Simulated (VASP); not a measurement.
# Pd4Cu: results and run times by method

The system is a slab of composition Pd4Cu. A run at the r²SCAN level (5 atoms, 12×12×1 k mesh) needed 15 min in VASP, with 1 MPI rank on an Intel Xeon.

Cell: 5 atoms, edges of 2.788, 2.788 and 25.828 Å, angles of 90°, 90° and 120°. Single point with forces and stress, computed with VASP 6.6.1. Settings: plane waves to 520 eV with PAW (Cu, Pd); a 12×12×1 k mesh; no spin polarisation. PBE took 3.6 min with 1 MPI rank on an AMD EPYC 9R45 (Zen 5). Result: no gap, largest force 0.018 eV/Å.

Another structure of this composition: 5 atoms, edges of 2.763, 2.763 and 25.768 Å, angles of 90°, 90° and 120°. Single point with forces and stress, computed with VASP 6.6.1. Settings: plane waves to 580 eV with PAW (Cu, Pd); a 12×12×1 k mesh; no spin polarisation. r²SCAN took 15 min with 1 MPI rank on an Intel Xeon. Result: no gap, largest force 0.063 eV/Å.

The time of r²SCAN includes a first step with PBE, which took 5.1 min.

Each step of the r²SCAN run was launched with `mpirun -np 1 vasp_std > vasp.out`.

Each time is the wall time of a single run on a shared host, where other jobs can slow it. The results hold for the settings shown, and need not be converged.
